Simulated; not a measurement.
# How long does CCSD(T) take for C3H9BS?

C3H9BS has 14 atoms, and is taken here as neutral and with spin multiplicity 1. A run at the CCSD(T)/def2-TZVPP level (292 basis functions) finished in 3.3 min, on 4 threads of an Arm Neoverse V2. Every run below took under five minutes.

Neighbour distances include: C–S 1.84 Å, B–S 2.35 Å, B–C 1.56 to 1.58 Å, S–H 1.34 Å. Single points, computed with an electronic-structure code. Each one ran with 4 threads of an Arm Neoverse V2.

| Method | Basis | Energy (hartree) | Correlation energy (hartree) | HOMO–LUMO gap (eV) | Dipole (D) | Wall time | Notes |
| --- | --- | --- | --- | --- | --- | --- | --- |
| PBE-D4 | def2-TZVPP (292 functions) | −542.48004 | – | 4.94 | 1.00 | 2.6 s | also forces |
| r²SCAN-D4 | def2-TZVPP (292 functions) | −542.74129 | – | 5.50 | 1.04 | 4.8 s | also forces |
| PBE0-D4 | def2-TZVPP (292 functions) | −542.54379 | – | 7.09 | – | 2.9 s |  |
| ωB97M-V | def2-TZVPP (292 functions) | −542.74728 | – | 11.00 | 1.01 | 11 s | also forces |
| ωB97X-V | def2-TZVPP (292 functions) | −542.76042 | – | 11.46 | – | 8.0 s |  |
| B2PLYP | def2-TZVPP (292 functions) | −542.58497 | – | – | – | 6.0 s | 9 frozen orbitals |
| MP2 | def2-QZVPP (568 functions) | −542.02500 | −0.87229 | – | – | 26 s | 9 frozen orbitals |
| CCSD(T) | def2-TZVPP (292 functions) | −542.05000 | −0.91526 | – | – | 3.3 min | 9 frozen orbitals |

With matching settings and hardware, r²SCAN-D4/def2-TZVPP took about 1.8 times as long as PBE-D4/def2-TZVPP, and ωB97M-V/def2-TZVPP about 4.2 times. No ratio to PBE-D4/def2-TZVPP is drawn for the other higher levels, since the runs differ in settings.

The CCSD(T)/def2-TZVPP run was launched with `dft run in.yaml --threads 4 --pin off --events-out ev --progress --plain --max-ram 10444MiB`.

Each time is the wall time of a single run on a host shared with other jobs, which makes it rough. The times of the program are those of a development build of December 2026. Unless noted, its times include a search for a lower state from other starts. The results hold for the settings shown, and need not be converged.
